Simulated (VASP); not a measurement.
# BeTl2: results and run times by method

The system is a crystal of composition BeTl2. A run at the r²SCAN level (3 atoms, 11×11×9 k mesh) needed 10 min in VASP, with 1 MPI rank on an AMD EPYC (Zen 5).

Cell: 3 atoms, space group P3m1, edges of 4.476, 4.476 and 4.795 Å, angles of 90°, 90° and 120°, 27.73 Å³ per atom. Single points with forces and stress, computed with VASP 6.6.1. Settings: no spin polarisation.

| Method | Basis | k mesh | Gap (eV) | Pressure (GPa) | Largest force (eV/Å) | Wall time | Hardware |
| --- | --- | --- | --- | --- | --- | --- | --- |
| PBE | PAW (Be, Tl_d), 520 eV | 6×6×5 | none | −1.4 | 0.783 | 33 s | 1 MPI rank, Intel Xeon Platinum 8175M (Skylake) |
| r²SCAN | PAW (Be, Tl_d), 660 eV | 11×11×9 | none | −2.2 | 0.708 | 10 min | 1 MPI rank, AMD EPYC (Zen 5) |

No ratio is drawn from the two times, since the runs differ in hardware and settings. The forces show that the atoms are well away from equilibrium. The time of r²SCAN includes a first step with PBE, which took 2.1 min.

Each step of the r²SCAN run was launched with `mpirun -np 1 vasp_std > vasp.out`.

Times are wall-clock times, each measured once on a host shared with other jobs, which makes it rough. Results belong to these settings; their convergence is not shown here.
